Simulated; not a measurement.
# The cost of calculations on CHBrGe

CHBrGe has 4 atoms, and is taken here as neutral and with spin multiplicity 1. A run at the CCSD(T)/def2-TZVPP level (141 basis functions) needed 62 s, on 1 thread of an Arm Neoverse V1. Every run below took under five minutes.

Neighbour distances: Ge–Br 2.91 Å, C–Br 1.93 Å, Ge–C 1.80 Å, C–H 1.09 Å. Single points, run with an electronic-structure code. Hardware for each run: 1 thread of an Arm Neoverse V1.
- PBE0 (def2-TZVPD, 157 functions; also forces): 8.1 s; energy −4689.20293 hartree, HOMO–LUMO gap 3.37 eV, dipole 1.44 D
- CCSD(T) (def2-TZVPP, 141 functions; 19 frozen orbitals): 62 s; energy −4686.87553 hartree, correlation energy −0.70634 hartree

No cost ratio is given, since the runs differ in settings.

Another geometry was used too. Neighbour distances: Ge–Br 2.62 Å, C–Br 2.01 Å, Ge–C 1.81 Å, C–H 1.07 Å. Single point, computed with an electronic-structure code. Settings: def2-SVP (83 functions); no search from other starts. r²SCAN-D4 took 2.4 s on 1 thread of an Arm Neoverse V1. Result: energy −4689.15257 hartree.

The CCSD(T)/def2-TZVPP run was launched with `dft run input.yaml --threads 1 --pin off --max-ram 2610MiB --events-out events.jsonl --progress --plain --runs-dir runs`.

Times are wall-clock times, each measured once on a shared host, where other jobs can slow it. The times of the program are those of a development build of December 2026. Unless noted, its times include a search for a lower state from other starts. The results hold for the settings shown, and need not be converged.
